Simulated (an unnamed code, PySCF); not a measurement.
# How long does PBE0 take for C4H6N2OS?

C4H6N2OS (SMILES COCc1ncsn1) has 14 atoms, and is taken here as neutral and with spin multiplicity 1. An NMR calculation at the PBE0/pcSseg-1 level (173 basis functions) needed 23 s in PySCF, on 1 thread of an Arm Neoverse V2.

Neighbour distances include: N–S 1.63 Å, C–S 1.73 Å, C–O 1.41 Å, C–N 1.29 to 1.35 Å. NMR calculations, run with PySCF 2.14.0 (with in-house routines). Settings: pcSseg-1 (173 functions); density fitting. Hardware for each run: 1 thread of an Arm Neoverse V2.

| Method | Mean C shielding (ppm) | Mean H shielding (ppm) | HOMO–LUMO gap (eV) | Wall time | Notes |
| --- | --- | --- | --- | --- | --- |
| BP86 | 61.3 | 26.45 | 3.48 | 21 s | also field gradients and a triplet excitation |
| KT2 | 70.2 | 26.41 | 3.72 | 26 s |  |
| PBE0 | 64.9 | 26.49 | 5.93 | 23 s | also field gradients and fields on a grid |

No ratio to BP86 is drawn for PBE0, since the runs differ in settings.

Neighbour distances include: N–S 1.63 Å, C–S 1.73 Å, C–O 1.41 Å, C–N 1.29 to 1.35 Å. Single point, run with the unnamed code. Settings: def2-SVP (146 functions); no search from other starts. r²SCAN-D4 result: energy −738.32996 hartree.

The r²SCAN-D4/def2-SVP run was launched with `dft run input.yaml --threads 4 --pin off --max-ram 7830MiB --events-out events.jsonl --progress --plain --runs-dir runs`.

Each time is the wall time of a single run on a shared host, where other jobs can slow it. The unnamed code was a development build of December 2026. The results hold for the settings shown, and need not be converged.
